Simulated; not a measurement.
# How long does CCSD(T) take for C3H6S?

C3H6S (SMILES C1CSC1) has 10 atoms, and is taken here as neutral and with spin multiplicity 3, which need not be its ground state. A run at the CCSD(T)/cc-pVDZ level (90 basis functions) finished in 84 s, on 1 thread of an Arm Neoverse V1. Every run below took under five minutes.

Neighbour distances: C–S 1.83 Å, C–C 1.53 Å, C–H 1.09 Å. Single points, run with an electronic-structure code. Settings: cc-pVDZ (90 functions); unrestricted. Each one ran with 1 thread of an Arm Neoverse V1.

| Method | Energy (hartree) | Correlation energy (hartree) | Wall time | Notes |
| --- | --- | --- | --- | --- |
| BLYP | −515.85539 | – | 16 s |  |
| SVWN5 | −513.45198 | – | 9.3 s |  |
| r²SCAN | −515.83938 | – | 29 s |  |
| HF | −514.44391 | – | 6.0 s |  |
| BHLYP | −515.85208 | – | 20 s |  |
| HSE06 | −515.64392 | – | 20 s |  |
| ωB97M-V | −515.83777 | – | 2.7 min |  |
| PBE-QIDH | −515.50429 | – | 26 s | 8 frozen orbitals |
| MP2 | −514.98746 | −0.54355 | 5.7 s | 8 frozen orbitals |
| RPA@PBE | −515.31963 | −0.91183 | 29 s | 8 frozen orbitals |
| CCSD(T) | −515.05815 | −0.61424 | 84 s | 8 frozen orbitals |

No ratio to BLYP is drawn for the higher levels, because of different settings or searches for a lower state. MP2 gives 88 % of the correlation energy of CCSD(T).

The CCSD(T) run was launched with `dft run molecule.yaml --threads 1 --pin off --max-ram 3480MiB --events-out events.jsonl --progress --plain --runs-dir runs`.

Each time is the wall time of a single run on a host shared with other jobs, which makes it rough. The program was a development build of December 2026, and later builds may differ in speed. Unless noted, its times include a search for a lower state from other starts. Results belong to these settings; their convergence is not shown here.
